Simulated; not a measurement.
Timings for CH2GeSn: r²SCAN, CCSD(T) and more

CH2GeSn (SMILES [CH2]1[Ge]#[Sn]1) has 5 atoms, and is taken here as neutral and with spin multiplicity 1. A run at the CCSD(T)/def2-TZVPP level (157 basis functions) finished in 47 s, on 2 threads of an Intel Xeon Platinum 8259CL (Cascade Lake). Every run below took under a minute.

Neighbour distances: Sn–Ge 2.63 Å, Sn–C 2.38 Å, Ge–C 1.93 Å, C–H 1.10 to 1.13 Å. Single points, run with an electronic-structure code. Settings: core potential. Each run used 2 threads of an Intel Xeon Platinum 8259CL (Cascade Lake).

Method   Basis                       Energy (hartree)  Correlation energy (hartree)  HOMO–LUMO gap (eV)  Dipole (D)  Wall time  Notes
PBE0     def2-TZVPD (165 functions)  −2330.26972       –                             2.73                1.57        5.7 s      also forces
CCSD(T)  def2-TZVPP (157 functions)  −2328.44265       −0.74967                      –                   –           47 s       14 frozen orbitals

No ratio is drawn from the two times, since the runs differ in settings.

Another geometry was used too. Neighbour distances: Sn–Ge 2.70 Å, Sn–C 2.25 Å, Ge–C 2.00 Å, C–H 1.09 Å. Single point, run with an electronic-structure code. Settings: def2-SVP (82 functions); no search from other starts; core potential. r²SCAN-D4 took 1.5 s on 2 threads of an Intel Xeon Platinum 8259CL (Cascade Lake). Result: energy −2330.29858 hartree.

The CCSD(T)/def2-TZVPP run was launched with:
    dft run input.yaml --threads 2 --pin off --max-ram 4350MiB --events-out events.jsonl --progress --plain --runs-dir runs

Times are wall-clock times, each measured once on a host shared with other jobs, which makes it rough. The times of the program are those of a development build of December 2026. Unless noted, its times include a search for a lower state from other starts. The results hold for the settings shown, and need not be converged.
